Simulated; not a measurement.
# CH4Cd: results and run times by method

CH4Cd has 6 atoms, and is taken here as neutral and with spin multiplicity 3, which need not be its ground state. A run at the PBE0-D4/def2-TZVP level (95 basis functions) needed 12 s, on 4 threads of an Arm Neoverse V1. Every run below took under a minute.

Neighbour distances: Cd–C 2.11 Å, Cd–H 1.67 Å, C–H 1.09 Å. Single points, run with an electronic-structure code. Settings: def2-TZVP (95 functions); unrestricted; no search from other starts; core potential. Each one ran with 4 threads of an Arm Neoverse V1.
- PBE-D4 (started from an earlier run): 2.9 s; energy −208.01813 hartree
- r²SCAN-D4 (started from an earlier run): 7.5 s; energy −208.10576 hartree
- PBE0-D4: 12 s; energy −208.01095 hartree

No ratio to PBE-D4 is drawn for r²SCAN-D4 or PBE0-D4, because of different settings or a start from an earlier run.

The PBE0-D4 run was launched with `dft run in.yaml --threads 4 --pin off --events-out ev --progress --plain --max-ram 3916MiB`.

Each time is the wall time of a single run on a shared host, where other jobs can slow it. The program was a development build of December 2026, and later builds may differ in speed. The results hold for the settings shown, and need not be converged.
